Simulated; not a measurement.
# Ga48N47O: results and run times by method

The system is a supercell of composition Ga48N47O. A run at the HSE06 level (96 atoms, 1×1×1 shifted k mesh) took 2.4 min, on one NVIDIA GB300 GPU and 8 threads of an Arm Neoverse V2.

Cell: 96 atoms, edges of 9.548, 11.025 and 10.371 Å, angles of 90°, 11.37 Å³ per atom. Single point with forces, populations and analysis of states, computed with an electronic-structure code. Settings: plane waves to 420 eV with PAW; a 1×1×1 shifted k mesh; spin-polarised; symmetry off. HSE06 took 2.4 min on one NVIDIA GB300 GPU and 8 threads of an Arm Neoverse V2. Result: gap 0.29 eV, largest force 0.060 eV/Å, net moment 1.00 μB.

At one k point in this cell, the results of HSE06 may be off.

Starting cell: 96 atoms, edges of 9.548, 11.025 and 10.371 Å, angles of 90°, 11.37 Å³ per atom. Its atoms' positions may differ from those above. Relaxation of the atoms, computed with an electronic-structure code. Further output: populations. Settings: plane waves to 420 eV with PAW; a 1×1×1 shifted k mesh; spin-polarised; symmetry off. PBEsol took 14 s on one NVIDIA GB300 GPU and 8 threads of an Arm Neoverse V2. Result: gap 0.01 eV, net moment 0.32 μB.

Times are wall-clock times, each measured once on a host shared with other jobs, which makes it rough. Other jobs may have used the GPU too. The program was a development build of December 2026, and later builds may differ in speed. With spin, its times can include a search for a lower state. Gaps lie between the cell's highest filled and lowest empty level on the k mesh. The results hold for the settings shown, and need not be converged.
